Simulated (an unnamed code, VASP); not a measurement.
# The cost of calculations on Al48HO72

The system is a supercell of composition Al48HO72. A relaxation of the atoms at the HSE06 level (121 atoms, 1×1×1 shifted k mesh) took 1.8 min in the unnamed code, on one NVIDIA GB300 GPU and 8 threads of an Arm Neoverse V2.

Starting cell: 121 atoms, edges of 9.548, 9.548 and 13.014 Å, angles of 90°, 90° and 120°, 8.49 Å³ per atom. Relaxation of the atoms, run with the unnamed code. Further output: populations and analysis of states. Settings: plane waves to 420 eV with PAW; a 1×1×1 shifted k mesh; spin-polarised; symmetry off. HSE06 took 1.8 min on one NVIDIA GB300 GPU and 8 threads of an Arm Neoverse V2. Result: gap 4.11 eV, net moment 1.00 μB.

The cell is the same as at the start above. Single point with forces, stress, populations and fields on a grid, run with VASP 6.6.1. Settings: plane waves to 520 eV with PAW (Al, H, O); a 1×1×1 shifted k mesh; spin-polarised; symmetry off; PBEsol. Result: gap 1.95 eV, pressure 0.7 GPa, largest force 0.008 eV/Å, net moment 1.00 μB.

The HSE06 run was launched with `dft run in.yaml --threads 8 --pin off --max-ram 118750MiB --runs-dir r --events-out ev --progress --plain --backend cuda --devices 0,`.

Each time is the wall time of a single run on a shared host, where other jobs can slow it. Other jobs may have used the GPU too. The unnamed code was a development build of December 2026, and later builds may differ in speed. With spin, its times can include a search for a lower state. Gaps lie between the cell's highest filled and lowest empty level on the k mesh. The 1×1×1 mesh is coarse, and a denser one would cost more. The results hold for the settings shown, and need not be converged.
